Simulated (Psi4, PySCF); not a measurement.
# How long does MP2 take for CuH2OCl?

CuH2OCl has 5 atoms, and is taken here with a charge of +1 and with spin multiplicity 2. A run at the MP2/cc-pVTZ level (160 basis functions) needed 64 s in PySCF, on 1 thread of an Arm Neoverse V2.

Neighbour distances: Cu–Cl 2.07 Å, Cu–O 1.96 Å, O–H 0.96 Å. Single points, run with Psi4 1.11. Settings: unrestricted. Each one ran with 1 thread of an Intel Xeon 6975P-C (Granite Rapids).
- HF (STO-3G, 34 functions): energy −2149.80938 hartree
- B3LYP (6-31G*, 77 functions; Cartesian functions; also forces): energy −2176.63413 hartree
- HSE06 (def2-SVPD, 100 functions): energy −2176.02316 hartree
- ωB97M-V (def2-SVPD, 100 functions): energy −2176.32967 hartree

No ratio to HF/STO-3G is drawn for B3LYP/6-31G*, HSE06/def2-SVPD or ωB97M-V/def2-SVPD, since the runs differ in settings.

The geometry is the same as above. Single point, run with PySCF 2.14.0. Settings: cc-pVTZ (160 functions); unrestricted. MP2 (11 frozen orbitals) took 64 s on 1 thread of an Arm Neoverse V2. Result: energy −2175.59589 hartree, correlation energy −1.21693 hartree.

The MP2/cc-pVTZ run was launched with `OMP_NUM_THREADS=1 python job.py`.

Each time is the wall time of a single run on a host shared with other jobs, which makes it rough. Results belong to these settings; their convergence is not shown here.
